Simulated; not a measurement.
# The cost of calculations on CB2

CB2 has 3 atoms, and is taken here with a charge of +1 and with spin multiplicity 4, which need not be its ground state. A run at the CCSDT(Q)/cc-pVTZ level (90 basis functions) finished in 8.0 s, on one NVIDIA H100 GPU and 2 threads of an AMD EPYC 7R13 (Zen 3).

Neighbour distances: B–C 1.36 Å. Single points, run with an electronic-structure code. Settings: cc-pVTZ (90 functions); unrestricted.

| Method | Energy (hartree) | Correlation energy (hartree) | Wall time | Hardware | Notes |
| --- | --- | --- | --- | --- | --- |
| PBE | −87.05939 | – | 2.5 s | 1 × NVIDIA H100 + 2 threads, AMD EPYC 7R13 (Zen 3) |  |
| r²SCAN | −87.14834 | – | 3.0 s | 1 × NVIDIA H100 + 2 threads, AMD EPYC 7R13 (Zen 3) | also forces |
| HF | −86.72900 | – | 0.58 s | 1 thread, AMD EPYC 7R13 (Zen 3) |  |
| B3LYP | −87.20248 | – | 1.3 s | 1 × NVIDIA H100 + 2 threads, AMD EPYC 7R13 (Zen 3) |  |
| HSE06 | −87.06893 | – | 1.4 s | 1 × NVIDIA H100 + 2 threads, AMD EPYC 7R13 (Zen 3) |  |
| PBE0 | −87.07433 | – | 1.4 s | 1 × NVIDIA H100 + 2 threads, AMD EPYC 7R13 (Zen 3) | also forces |
| B2PLYP | −87.11272 | – | 1.3 s | 1 × NVIDIA H100 + 2 threads, AMD EPYC 7R13 (Zen 3) | 3 frozen orbitals |
| RPA@PBE | −87.11152 | −0.40425 | 1.5 s | 1 × NVIDIA H100 + 2 threads, AMD EPYC 7R13 (Zen 3) | 3 frozen orbitals |
| CCSD(T) | −86.96465 | −0.23565 | 3.6 s | 1 × NVIDIA H100 + 2 threads, AMD EPYC 7R13 (Zen 3) | 3 frozen orbitals; also forces |
| CCSDT(Q) | −86.96713 | −0.23813 | 8.0 s | 1 × NVIDIA H100 + 2 threads, AMD EPYC 7R13 (Zen 3) | 3 frozen orbitals |

No ratio to PBE is drawn for the higher levels, because of different settings or searches for a lower state. CCSDT(Q) lies 2.48 millihartree below CCSD(T).

The CCSDT(Q) run was launched with `dft run in.yaml --threads 2 --pin off --events-out ev --progress --plain --max-ram 16896MiB --backend cuda --devices 0, --max-vram 18GiB`.

Times are wall-clock times, each measured once on a host shared with other jobs, which makes it rough. Other jobs may have used the GPU too. The times of the program are those of a development build of December 2026. Unless noted, its times include a search for a lower state from other starts. Results belong to these settings; their convergence is not shown here.
